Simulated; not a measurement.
# What HF and r²SCAN cost for C2H6ClFSn

C2H6ClFSn (SMILES C[CH](Cl)[SnH2][F]) has 11 atoms, and is taken here as neutral and with spin multiplicity 1. A run at the r²SCAN-D4/def2-SVP level (116 basis functions) took 1.8 s, on 2 threads of an Intel Xeon Platinum 8375C (Ice Lake). Every run below took under ten seconds.

Neighbour distances include: Sn–F 1.96 Å, Sn–C 2.24 Å, C–Cl 1.76 Å, C–C 1.50 Å. Single points, computed with an electronic-structure code. Each run used 2 threads of an Intel Xeon Platinum 8375C (Ice Lake).

| Method | Basis | Energy (hartree) | HOMO–LUMO gap (eV) | Wall time | Notes |
| --- | --- | --- | --- | --- | --- |
| r²SCAN-D4 | def2-SVP (116 functions) | −853.83751 | 5.41 | 1.8 s | no search from other starts; core potential |
| HF | STO-3G (57 functions) | −6594.22534 | – | 0.59 s |  |

No ratio is drawn from the two times, since the runs differ in settings.

The r²SCAN-D4/def2-SVP run was launched with `dft run input.yaml --threads 2 --pin off --max-ram 4350MiB --events-out events.jsonl --progress --plain --runs-dir runs`.

Times are wall-clock times, each measured once on a host shared with other jobs, which makes it rough. The program was a development build of December 2026, and later builds may differ in speed. Unless noted, its times include a search for a lower state from other starts. The results hold for the settings shown, and need not be converged.
